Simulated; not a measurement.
# The cost of calculations on NiAl48N48

The system is a supercell of composition NiAl48N48 with a charge of +1 per cell. A run at the HSE06 level (97 atoms, 1×1×1 shifted k mesh) needed 12 min, on 8 threads of an Arm Neoverse V2.

Cell: 97 atoms, edges of 10.842, 10.842 and 10.035 Å, angles of 90°, 90° and 120°, 10.53 Å³ per atom. Single points with forces, computed with an electronic-structure code. Settings: a 1×1×1 shifted k mesh; spin-polarised; total moment held. Each run used 8 threads of an Arm Neoverse V2.
- r²SCAN (plane waves to 500 eV with PAW (an earlier set)): 45 s; gap 0.98 eV, largest force 0.076 eV/Å, net moment 1.00 μB
- HSE06 (plane waves to 420 eV with PAW (an earlier set)): 12 min; gap 3.47 eV, largest force 0.318 eV/Å, net moment 1.00 μB

No cost ratio is given, since the runs differ in settings.

The HSE06 run was launched with `dft run input.yaml --threads 8 --pin off --max-ram 18841MiB --backend cpu --events-out ev --progress --plain --runs-dir out`.

Times are wall-clock times, each measured once on a host shared with other jobs, which makes it rough. The program was a development build of December 2026, and later builds may differ in speed. With spin, its times can include a search for a lower state. Gaps lie between the cell's highest filled and lowest empty level on the k mesh. Some runs may not have reached the lowest state. Results belong to these settings; their convergence is not shown here.
